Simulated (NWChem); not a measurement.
Ge2H5OF at 4 levels of theory: results, times and hardware

Ge2H5OF (SMILES [OH][GeH]([F])[GeH3]) has 9 atoms, and is taken here as neutral and with spin multiplicity 1. A run at the MP2/6-31G* level (102 basis functions) took 86 s in NWChem, on 1 thread of an Intel Xeon 6975P-C (Granite Rapids).

Neighbour distances include: Ge–Ge 2.42 Å, Ge–F 1.75 Å, Ge–O 1.77 Å, Ge–H 1.53 to 1.54 Å. Single points with forces, run with NWChem 7.3.0.

Method  Basis                      Energy (hartree)  Correlation energy (hartree)  HOMO–LUMO gap (eV)  Dipole (D)  Wall time  Hardware                                               Notes
BP86    def2-SVPD (162 functions)  −4332.03435       –                             6.27                1.82        2.5 min    1 thread, Intel Xeon Platinum 8259CL (Cascade Lake)
HF      3-21G (72 functions)       −4306.99307       –                             14.53               2.13        8.1 s      1 thread, Intel Xeon Platinum 8488C (Sapphire Rapids)
B3LYP   6-31G*                     −4331.65698       –                             –                   –           48 s       1 thread, Intel Xeon Platinum 8488C (Sapphire Rapids)  Cartesian functions
MP2     6-31G* (102 functions)     −4328.25974       −0.84865                      –                   –           86 s       1 thread, Intel Xeon 6975P-C (Granite Rapids)          20 frozen orbitals

No ratio to BP86/def2-SVPD is drawn for B3LYP/6-31G* or MP2/6-31G*, since the runs differ in hardware and settings.

The MP2/6-31G* run was launched with:
    nwchem fge2h5o.nw > fge2h5o.out

Times are wall-clock times, each measured once on a shared host, where other jobs can slow it. The results hold for the settings shown, and need not be converged.
